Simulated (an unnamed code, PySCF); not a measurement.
# The cost of calculations on C2H10SSi2

C2H10SSi2 (SMILES CS[SiH2]C[SiH3]) has 15 atoms, and is taken here as neutral and with spin multiplicity 1. A run at the CCSD(T)/def2-SVP level (132 basis functions) needed 12 s in the unnamed code, on 4 threads of an Arm Neoverse V1.

Neighbour distances include: Si–S 2.15 Å, C–S 1.82 Å, Si–C 1.89 to 1.90 Å, Si–H 1.46 to 1.47 Å. NMR calculations, computed with PySCF 2.14.0 (with in-house routines). Settings: density fitting. Each run used 1 thread of an AMD EPYC 7B13 (Zen 3).
- KT2 (def2-TZVP, 233 functions): mean C shielding 188.2 ppm, mean H shielding 28.81 ppm, HOMO–LUMO gap 4.61 eV
- PBE0 (pcSseg-1, 156 functions; also field gradients and fields on a grid): mean C shielding 186.0 ppm, mean H shielding 28.92 ppm, HOMO–LUMO gap 6.86 eV

Another geometry was used too. Neighbour distances include: Si–S 2.16 Å, C–S 1.84 Å, Si–C 1.89 to 1.90 Å, Si–H 1.50 to 1.51 Å. Single points, computed with the unnamed code. Each one ran with 4 threads of an Arm Neoverse V1.
- MP2 (def2-TZVPP, 328 functions; 17 frozen orbitals): 7.8 s; energy −1057.83838 hartree, correlation energy −0.78953 hartree
- CCSD(T) (def2-SVP, 132 functions; 17 frozen orbitals): 12 s; energy −1057.34470 hartree, correlation energy −0.72844 hartree

No cost ratio is given, since the runs differ in settings.

Another geometry was used too. Neighbour distances include: Si–S 2.15 Å, C–S 1.82 Å, Si–C 1.89 to 1.91 Å, Si–H 1.46 to 1.47 Å. Single point, run with the unnamed code. Settings: def2-SVP (132 functions); no search from other starts. r²SCAN-D4 took 1.9 s on 4 threads of an Arm Neoverse V1. Result: energy −1058.93252 hartree.

The CCSD(T)/def2-SVP run was launched with `dft run input.yaml --threads 4 --pin off --max-ram 7830MiB --events-out events.jsonl --progress --plain --runs-dir runs`.

Each time is the wall time of a single run on a host shared with other jobs, which makes it rough. The unnamed code was a development build of December 2026, and later builds may differ in speed. Unless noted, its times include a search for a lower state from other starts. Results belong to these settings; their convergence is not shown here.
